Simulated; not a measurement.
# What LDA and CCSD(T) cost for CH5FSeSn

CH5FSeSn (SMILES C[Se][SnH2][F]) has 9 atoms, and is taken here as neutral and with spin multiplicity 1. A run at the CCSD(T)/def2-TZVPP level (230 basis functions) took 4.7 min, on 4 threads of an Arm Neoverse V2.

Neighbour distances include: Sn–Se 2.50 Å, Sn–F 1.93 Å, C–Se 1.96 Å, Sn–H 1.70 Å. Single points, run with an electronic-structure code. Settings: core potential. Each run used 4 threads of an Arm Neoverse V2.

| Method | Basis | Energy (hartree) | Correlation energy (hartree) | HOMO–LUMO gap (eV) | Dipole (D) | Wall time | Notes |
| --- | --- | --- | --- | --- | --- | --- | --- |
| LDA | def2-TZVPP (230 functions) | −2752.12397 | – | 3.88 | – | 1.4 s |  |
| BLYP-D4 | def2-TZVPP (230 functions) | −2756.88109 | – | 3.88 | – | 2.4 s |  |
| B97M-V | def2-TZVPP (230 functions) | −2756.45064 | – | 4.60 | – | 12 s |  |
| r²SCAN-D4 | def2-TZVPP (230 functions) | −2756.92482 | – | 4.51 | 2.42 | 6.0 s | also forces |
| BHLYP-D4 | def2-TZVPP (230 functions) | −2756.78132 | – | 7.88 | – | 4.1 s |  |
| HSE06-D4 | def2-TZVPP (230 functions) | −2756.49447 | – | 5.25 | – | 4.0 s |  |
| PBE0-D4 | def2-TZVPP (230 functions) | −2756.50025 | – | 6.02 | – | 3.8 s |  |
| B2PLYP | def2-TZVPP (230 functions) | −2756.23731 | – | – | – | 7.0 s | 15 frozen orbitals |
| MP2 | def2-QZVPP (435 functions) | −2755.16118 | −1.58339 | – | – | 25 s | 15 frozen orbitals |
| RPA@PBE | def2-TZVPP (230 functions) | −2755.02338 | −1.57029 | – | – | 6.5 s | 15 frozen orbitals |
| CCSD(T) | def2-TZVPP (230 functions) | −2754.60444 | −1.08361 | – | – | 4.7 min | 15 frozen orbitals |

On like hardware and at like settings, B2PLYP/def2-TZVPP took about 5.0 times as long as LDA/def2-TZVPP, RPA@PBE/def2-TZVPP about 4.7 times and CCSD(T)/def2-TZVPP about 200 times. No ratio to LDA/def2-TZVPP is drawn for r²SCAN-D4/def2-TZVPP or MP2/def2-QZVPP, since the runs differ in settings.

The CCSD(T)/def2-TZVPP run was launched with `dft run in.yaml --threads 4 --pin off --events-out ev --progress --plain --max-ram 10444MiB`.

Each time is the wall time of a single run on a host shared with other jobs, which makes it rough. The times of the program are those of a development build of December 2026. Unless noted, its times include a search for a lower state from other starts. Results belong to these settings; their convergence is not shown here.
